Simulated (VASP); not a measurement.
# How long does r²SCANh take for Ti8CuO16?

The system is a supercell of composition Ti8CuO16. A run at the r²SCANh level (25 atoms, 1×1×1 k mesh) finished in 8.8 min in VASP, on one NVIDIA H100 GPU and 1 MPI rank on an AMD EPYC 7R13 (Zen 3). Every run below took under ten minutes.

Cell: 25 atoms, edges of 6.567, 6.567 and 5.927 Å, angles of 90°, 10.22 Å³ per atom. Single points with forces, stress and populations, run with VASP 6.6.1. Settings: a 1×1×1 k mesh; spin-polarised; total moment held.

| Method | Basis | Pressure (GPa) | Largest force (eV/Å) | Net moment (μB) | Wall time | Hardware | Notes |
| --- | --- | --- | --- | --- | --- | --- | --- |
| PBE | PAW (Cu, O, Ti_sv), 520 eV | 14.1 | 0.103 | 1.00 | 81 s | 1 MPI rank, Intel Xeon 6975P-C (Granite Rapids) |  |
| r²SCANh | PAW (Cu, O, Ti_sv), 580 eV | 6.8 | 0.240 | 1.00 | 8.8 min | 1 × NVIDIA H100 + 1 MPI rank, AMD EPYC 7R13 (Zen 3) | PRECFOCK = Fast |

No cost ratio is given, since the runs differ in hardware and settings. The time of r²SCANh includes a first step with PBE, which took 86 s. A busy host probably lengthened the run of r²SCANh.

Each step of the r²SCANh run was launched with `mpirun -np 1 vasp_gam > vasp.out`.

Each time is the wall time of a single run on a host shared with other jobs, which makes it rough. Other jobs may have used the GPU too. The 1×1×1 mesh is coarse, and a denser one would cost more. Results belong to these settings; their convergence is not shown here.
